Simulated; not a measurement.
# How long does PBE0 take for C5H8CuP?

C5H8CuP has 15 atoms, and is taken here with a charge of −1 and with spin multiplicity 2. A run at the PBE0-D4/def2-TZVPD level (348 basis functions) took 16 s, on one NVIDIA H100 GPU and 2 threads of an AMD EPYC 7R13 (Zen 3). Every run below took under a minute.

Neighbour distances include: Cu–P 2.11 Å, Cu–C 2.19 Å, C–C 1.43 Å, P–H 1.43 Å. Single points, run with an electronic-structure code. Settings: def2-TZVPD (348 functions); unrestricted; no search from other starts. Each one ran with one NVIDIA H100 GPU and 2 threads of an AMD EPYC 7R13 (Zen 3).
- PBE-D4 (started from an earlier run): 13 s; energy −2176.65039 hartree
- PBE0-D4: 16 s; energy −2176.68817 hartree
- ωB97X-V (started from an earlier run): 22 s; energy −2177.00489 hartree

No ratio to PBE-D4 is drawn for PBE0-D4 or ωB97X-V, because of different settings or a start from an earlier run. The highest filled level lies above zero in at least one run, where the extra charge is then held only by the finite basis.

The PBE0-D4 run was launched with `dft run in.yaml --threads 2 --pin off --events-out ev --progress --plain --max-ram 32768MiB --backend cuda --devices 0, --max-vram 18GiB`.

Each time is the wall time of a single run on a host shared with other jobs, which makes it rough. Other jobs may have used the GPU too. The times of the program are those of a development build of December 2026. Results belong to these settings; their convergence is not shown here.
